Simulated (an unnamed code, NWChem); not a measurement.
# TiNH4O2F: results and run times by method

TiNH4O2F (SMILES [NH2][Ti]([OH])([OH])[F]) has 9 atoms, and is taken here as neutral and with spin multiplicity 1. A run at the CCSD(T)/def2-TZVPP level (244 basis functions) finished in 3.6 min in the unnamed code, on 4 threads of an Arm Neoverse V2.

Neighbour distances include: Ti–F 1.78 Å, Ti–O 1.79 Å, Ti–N 1.87 Å, O–H 0.96 Å. Single points, computed with the unnamed code. Hardware for each run: 4 threads of an Arm Neoverse V2.

| Method | Basis | Energy (hartree) | Correlation energy (hartree) | HOMO–LUMO gap (eV) | Dipole (D) | Wall time | Notes |
| --- | --- | --- | --- | --- | --- | --- | --- |
| LDA | def2-TZVPP (244 functions) | −1153.10814 | – | 3.64 | – | 1.1 s |  |
| revPBE-D4 | def2-TZVPP (244 functions) | −1157.11791 | – | 3.69 | – | 1.8 s |  |
| B97M-V | def2-TZVPP (244 functions) | −1156.98357 | – | 4.14 | – | 8.0 s |  |
| r²SCAN-D4 | def2-TZVPP (244 functions) | −1157.12927 | – | 4.08 | 2.08 | 4.3 s | also forces |
| CAM-B3LYP-D4 | def2-TZVPP (244 functions) | −1157.23119 | – | 8.73 | – | 3.0 s |  |
| HSE06-D4 | def2-TZVPP (244 functions) | −1156.74367 | – | 5.36 | – | 2.8 s |  |
| PBE0-D4 | def2-TZVPP (244 functions) | −1156.76571 | – | 6.16 | – | 2.7 s |  |
| B2PLYP | def2-TZVPP (244 functions) | −1156.93672 | – | – | – | 6.0 s | 9 frozen orbitals |
| MP2 | def2-QZVPP (441 functions) | −1156.22925 | −1.50249 | – | – | 14 s | 9 frozen orbitals |
| RPA@PBE | def2-TZVPP (244 functions) | −1156.69959 | −2.12327 | – | – | 5.0 s | 9 frozen orbitals |
| CCSD(T) | def2-TZVPP (244 functions) | −1156.15129 | −1.45416 | – | – | 3.6 min | 9 frozen orbitals |

At the same numerical settings on the same kind of machine, B2PLYP/def2-TZVPP took about 5.2 times as long as LDA/def2-TZVPP, RPA@PBE/def2-TZVPP about 4.4 times and CCSD(T)/def2-TZVPP about 190 times. No ratio to LDA/def2-TZVPP is drawn for r²SCAN-D4/def2-TZVPP or MP2/def2-QZVPP, since the runs differ in settings.

Neighbour distances include: Ti–F 1.78 Å, Ti–O 1.79 Å, Ti–N 1.87 Å, O–H 0.96 Å. Single points, computed with NWChem 7.3.0. Hardware for each run: 1 thread of an Intel Xeon 6975P-C (Granite Rapids).

| Method | Basis | Energy (hartree) | Correlation energy (hartree) | Dipole (D) | Notes |
| --- | --- | --- | --- | --- | --- |
| BLYP | STO-3G | −1144.05114 | – | – | also forces |
| B3LYP | 6-31G* (98 functions) | −1157.06482 | – | 2.05 | also forces |
| CCSD(T) | 6-31G (71 functions) | −1155.16680 | −0.77400 | – | 9 frozen orbitals |

No ratio to BLYP/STO-3G is drawn for B3LYP/6-31G* or CCSD(T)/6-31G, since the runs differ in settings.

The CCSD(T)/def2-TZVPP run was launched with `dft run in.yaml --threads 4 --pin off --events-out ev --progress --plain --max-ram 10444MiB`.

Times are wall-clock times, each measured once on a shared host, where other jobs can slow it. The unnamed code was a development build of December 2026, and later builds may differ in speed. Unless noted, its times include a search for a lower state from other starts. Results belong to these settings; their convergence is not shown here.
